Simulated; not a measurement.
# How long does CCSD(T) take for SiPNH8?

SiPNH8 has 11 atoms, and is taken here as neutral and with spin multiplicity 1. A run at the CCSD(T)/def2-TZVPP level (227 basis functions) took 56 s, on 4 threads of an Arm Neoverse V1.

Neighbour distances: Si–P 2.26 Å, P–H 1.42 Å, Si–H 1.48 to 1.49 Å, N–H 1.01 Å. No bond of normal length joins SiPH5 and NH3, which come within 2.88 Å. The geometry need not be a minimum. Single points, computed with an electronic-structure code. Each run used 4 threads of an Arm Neoverse V1.

| Method | Basis | Energy (hartree) | Correlation energy (hartree) | HOMO–LUMO gap (eV) | Wall time | Notes |
| --- | --- | --- | --- | --- | --- | --- |
| LDA | def2-TZVPP (227 functions) | −687.49489 | – | – | 1.7 s |  |
| PBE-D4 | def2-TZVPP (227 functions) | −690.06221 | – | – | 2.0 s |  |
| B97M-V | def2-TZVPP (227 functions) | −690.27857 | – | – | 7.5 s |  |
| r²SCAN-D4 | def2-TZVPP (227 functions) | −690.35985 | – | – | 3.8 s |  |
| HF | STO-3G (31 functions) | −680.87308 | – | – | 0.10 s |  |
| B3LYP-D4 | def2-TZVPP (227 functions) | −690.51221 | – | – | 2.3 s |  |
| PBE0-D4 | def2-TZVPP (227 functions) | −690.13048 | – | 7.57 | 3.1 s |  |
| ωB97M-V | def2-TZVPP (227 functions) | −690.35669 | – | – | 7.0 s |  |
| PBE-QIDH | def2-TZVPP (227 functions) | −689.94697 | – | – | 5.5 s | 11 frozen orbitals |
| MP2 | def2-QZVPP (437 functions) | −689.41279 | −0.57203 | – | 32 s | 11 frozen orbitals |
| RPA@PBE | def2-TZVPP (227 functions) | −689.74731 | −0.97188 | – | 5.5 s | 11 frozen orbitals |
| CCSD(T) | def2-TZVPP (227 functions) | −689.43092 | −0.61196 | – | 56 s | 11 frozen orbitals |

On like hardware and at like settings, PBE-QIDH/def2-TZVPP took about 2.8 times as long as PBE-D4/def2-TZVPP, RPA@PBE/def2-TZVPP about 2.8 times and CCSD(T)/def2-TZVPP about 28 times. No ratio to PBE-D4/def2-TZVPP is drawn for MP2/def2-QZVPP, since the runs differ in settings.

The CCSD(T)/def2-TZVPP run was launched with `dft run in.yaml --threads 4 --pin off --events-out ev --progress --plain --max-ram 9574MiB`.

Each time is the wall time of a single run on a host shared with other jobs, which makes it rough. The program was a development build of December 2026, and later builds may differ in speed. Unless noted, its times include a search for a lower state from other starts. The results hold for the settings shown, and need not be converged.
